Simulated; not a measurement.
# CdZn2SeS2: results and run times by method

The system is a crystal of composition CdZn2SeS2. A run at the r²SCAN level (12 atoms, 6×6×4 k mesh) needed 4.6 min, on 1 thread of an Intel Xeon at 2.5 GHz (Skylake/Cascade Lake). Every run below took under ten minutes.

Cell: 12 atoms, space group Cmc2_1, edges of 6.997, 6.997 and 6.536 Å, angles of 90°, 90° and 59.6°, 23.00 Å³ per atom. Single points, run with an electronic-structure code. Settings: a 6×6×4 k mesh; no spin polarisation. Each run used 1 thread of an Intel Xeon at 2.5 GHz (Skylake/Cascade Lake).

| Method | Basis | Gap (eV) | Pressure (GPa) | Largest force (eV/Å) | Wall time | Notes |
| --- | --- | --- | --- | --- | --- | --- |
| PBE | PAW, 420 eV | 1.38 | – | – | 6.3 min | started from an earlier run; also bands on a path |
| r²SCAN | PAW, 500 eV | 1.90 | −1.9 | 0.040 | 4.6 min | also forces and stress |

No cost ratio is given, since the runs differ in settings.

The r²SCAN run was launched with `dft run input.yaml --threads 1 --pin off --max-ram 2560MiB --backend cpu --events-out ev --progress --plain --runs-dir out`.

Each time is the wall time of a single run on a host shared with other jobs, which makes it rough. The times of the program are those of a development build of December 2026. Gaps are read on the k mesh, which can miss the band edges. Results belong to these settings; their convergence is not shown here.
